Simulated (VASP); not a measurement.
# What PBE and r²SCAN cost for Li7Cl8

The system is a supercell of composition Li7Cl8. A run at the r²SCAN level (15 atoms, 4×4×4 k mesh) needed 32 min in VASP, with 1 MPI rank on an AMD EPYC (Zen 5).

Cell: 15 atoms, edges of 7.217 Å, angles of 60°, 17.72 Å³ per atom. Single point with forces, stress and fields on a grid, computed with VASP 6.6.1. Settings: plane waves to 520 eV with PAW (Cl, Li_sv); a 3×3×3 k mesh; no spin polarisation. PBE took 7.0 min with 1 MPI rank on an Intel Xeon Platinum 8488C (Sapphire Rapids). Result: no gap, largest force 0.006 eV/Å.

A busy host probably lengthened the run of PBE.

Another structure of this composition: 15 atoms, edges of 7.328 Å, angles of 60°, 18.55 Å³ per atom. Single point with forces, stress and populations, computed with VASP 6.6.1. Settings: plane waves to 720 eV with PAW (Cl, Li_sv); a 4×4×4 k mesh; spin-polarised. r²SCAN took 32 min with 1 MPI rank on an AMD EPYC (Zen 5). Result: no gap, pressure −1.9 GPa, largest force 0.017 eV/Å, net moment 1.00 μB.

The time of r²SCAN includes a first step with PBE, which took 7.8 min.

Each step of the r²SCAN run was launched with `mpirun -np 1 vasp_std > vasp.out`.

Each time is the wall time of a single run on a shared host, where other jobs can slow it. The results hold for the settings shown, and need not be converged.
